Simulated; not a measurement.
# The cost of calculations on C2H7In

C2H7In has 10 atoms, and is taken here with a charge of +1 and with spin multiplicity 2. A run at the B2PLYP/def2-mTZVP level (95 basis functions) finished in 10 s, on 2 threads of an Arm Neoverse V2. Every run below took under a minute.

Neighbour distances: In–C 2.20 Å, C–C 1.54 Å, In–H 1.76 Å, C–H 1.11 Å. Single points, computed with an electronic-structure code. Settings: unrestricted; no search from other starts; core potential. Hardware for each run: 2 threads of an Arm Neoverse V2.

| Method | Basis | Energy (hartree) | Wall time | Notes |
| --- | --- | --- | --- | --- |
| PBE-D4 | def2-TZVP (154 functions) | −270.10425 | 3.1 s | started from an earlier run |
| r²SCAN-D4 | def2-TZVP (154 functions) | −270.23716 | 6.0 s | started from an earlier run |
| PBE0-D4 | def2-TZVP (154 functions) | −270.11602 | 3.9 s | started from an earlier run |
| B2PLYP | def2-mTZVP (95 functions) | −269.81953 | 10 s | 6 frozen orbitals; also forces |

No ratio to PBE-D4/def2-TZVP is drawn for r²SCAN-D4/def2-TZVP, PBE0-D4/def2-TZVP or B2PLYP/def2-mTZVP, because of different settings or a start from an earlier run.

The B2PLYP/def2-mTZVP run was launched with `dft run in.yaml --threads 2 --pin off --events-out ev --progress --plain --max-ram 4352MiB`.

Times are wall-clock times, each measured once on a host shared with other jobs, which makes it rough. The program was a development build of December 2026, and later builds may differ in speed. Results belong to these settings; their convergence is not shown here.
